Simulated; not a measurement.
# C2PS: results and run times by method

C2PS (SMILES [C-]#CP=S) has 4 atoms, and is taken here with a charge of −1 and with spin multiplicity 1. A run at the CCSD(T)/def2-SVPD level (91 basis functions) took 10 s, on 1 thread of an AMD EPYC (Zen 3). Every run below took under a minute.

Neighbour distances: P–S 2.01 Å, C–P 1.70 Å, C–C 1.27 Å. Single points, run with an electronic-structure code. Each run used 1 thread of an AMD EPYC (Zen 3).

| Method | Basis | Energy (hartree) | Correlation energy (hartree) | HOMO–LUMO gap (eV) | Wall time | Notes |
| --- | --- | --- | --- | --- | --- | --- |
| PBE0 | def2-TZVPD (163 functions) | −815.40505 | – | 3.32 | 7.5 s | also forces |
| MP2 | def2-TZVPPD (173 functions) | −814.60696 | −0.61049 | – | 12 s | 12 frozen orbitals |
| CCSD(T) | def2-SVPD (91 functions) | −814.22333 | −0.56524 | – | 10 s | 12 frozen orbitals |

No ratio to PBE0/def2-TZVPD is drawn for MP2/def2-TZVPPD or CCSD(T)/def2-SVPD, since the runs differ in settings.

Another geometry was used too. Neighbour distances: P–S 1.98 Å, C–P 1.71 Å, C–C 1.25 Å. Single point, run with an electronic-structure code. Settings: def2-SVPD (91 functions); no search from other starts. r²SCAN-D4 took 5.1 s on 1 thread of an AMD EPYC (Zen 3). Result: energy −815.33981 hartree.

The CCSD(T)/def2-SVPD run was launched with `dft run input.yaml --threads 1 --pin off --max-ram 2610MiB --events-out events.jsonl --progress --plain --runs-dir runs`.

Times are wall-clock times, each measured once on a host shared with other jobs, which makes it rough. The times of the program are those of a development build of December 2026. Unless noted, its times include a search for a lower state from other starts. The results hold for the settings shown, and need not be converged.
